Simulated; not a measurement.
# How long does CCSD(T) take for C3H7ClGeO?

C3H7ClGeO (SMILES C[O][GeH2][CH]=CCl) has 13 atoms, and is taken here as neutral and with spin multiplicity 1. A run at the CCSD(T)/def2-SVP level (141 basis functions) finished in 40 s, on 2 threads of an Intel Xeon at 2.7 GHz.

Neighbour distances include: Ge–O 1.78 Å, Ge–C 1.95 Å, C–Cl 1.73 Å, C–O 1.40 Å. Single points, run with an electronic-structure code. Each one ran with 2 threads of an Intel Xeon at 2.7 GHz.
- MP2 (def2-TZVPP, 312 functions; 18 frozen orbitals): 17 s; energy −2728.66048 hartree, correlation energy −1.18234 hartree
- CCSD(T) (def2-SVP, 141 functions; 18 frozen orbitals): 40 s; energy −2727.86983 hartree, correlation energy −1.04017 hartree

No cost ratio is given, since the runs differ in settings.

Another geometry was used too. Neighbour distances include: Ge–O 1.76 Å, Ge–C 1.97 Å, C–Cl 1.71 Å, C–O 1.41 Å. Single point, run with an electronic-structure code. Settings: def2-SVP (141 functions); no search from other starts. r²SCAN-D4 took 3.0 s on 2 threads of an Intel Xeon at 2.7 GHz. Result: energy −2730.23419 hartree, HOMO–LUMO gap 4.67 eV.

The CCSD(T)/def2-SVP run was launched with `dft run input.yaml --threads 2 --pin off --max-ram 5220MiB --events-out events.jsonl --progress --plain --runs-dir runs`.

Each time is the wall time of a single run on a shared host, where other jobs can slow it. The program was a development build of December 2026, and later builds may differ in speed. Unless noted, its times include a search for a lower state from other starts. Results belong to these settings; their convergence is not shown here.
